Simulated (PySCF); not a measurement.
# C5H5FO3 at 2 levels of theory: results, times and hardware

C5H5FO3 (SMILES C=C(OC=CF)C(=O)O) has 14 atoms, and is taken here as neutral and with spin multiplicity 1. A run at the PBE0/def2-SVP level (151 basis functions) needed 12 s in PySCF, on 1 thread of an AMD EPYC 7B13 (Zen 3).

Neighbour distances include: C–F 1.34 Å, C–O 1.20 to 1.37 Å, C–C 1.32 to 1.49 Å, O–H 0.97 Å. Single point, computed with PySCF 2.14.0 (with in-house routines). Settings: def2-SVP (151 functions); density fitting; continuum solvent, dimethylsulfoxide. PBE0 took 12 s on 1 thread of an AMD EPYC 7B13 (Zen 3). Result: energy −518.06219 hartree, HOMO–LUMO gap 5.35 eV, dipole 3.72 D.

The geometry is the same as above. NMR calculation, computed with PySCF 2.14.0 (with in-house routines). Settings: pcSseg-1 (178 functions); density fitting; continuum solvent, dimethylsulfoxide. KT3 took 24 s on 1 thread of an AMD EPYC 7B13 (Zen 3). Result: mean C shielding 48.1 ppm, mean H shielding 25.09 ppm, HOMO–LUMO gap 3.23 eV.

Times are wall-clock times, each measured once on a shared host, where other jobs can slow it. Results belong to these settings; their convergence is not shown here.
